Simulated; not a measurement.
# BSiH3O2 at 2 levels of theory: results, times and hardware

BSiH3O2 has 7 atoms, and is taken here as neutral and with spin multiplicity 3, which need not be its ground state. A run at the PBE0/def2-TZVPD level (187 basis functions) took 2.9 min, on 1 thread of an Arm Neoverse V1.

Neighbour distances include: Si–O 1.73 Å, B–Si 2.13 Å, B–O 1.41 Å, Si–H 1.49 Å. Single point, run with an electronic-structure code. Settings: def2-TZVPD (187 functions); unrestricted. PBE0 took 2.9 min on 1 thread of an Arm Neoverse V1. Result: energy −466.24968 hartree.

Another geometry was used too. Neighbour distances include: Si–O 1.68 Å, B–Si 2.11 Å, B–O 1.38 Å, Si–H 1.45 Å. Single point, computed with an electronic-structure code. Settings: def2-SVP (75 functions); unrestricted; no search from other starts. r²SCAN-D4 took 6.6 s on 1 thread of an Arm Neoverse V1. Result: energy −466.11917 hartree.

The PBE0/def2-TZVPD run was launched with `dft run input.yaml --threads 1 --pin off --max-ram 2610MiB --events-out events.jsonl --progress --plain --runs-dir runs`.

Each time is the wall time of a single run on a host shared with other jobs, which makes it rough. The times of the program are those of a development build of December 2026. Unless noted, its times include a search for a lower state from other starts. Results belong to these settings; their convergence is not shown here.
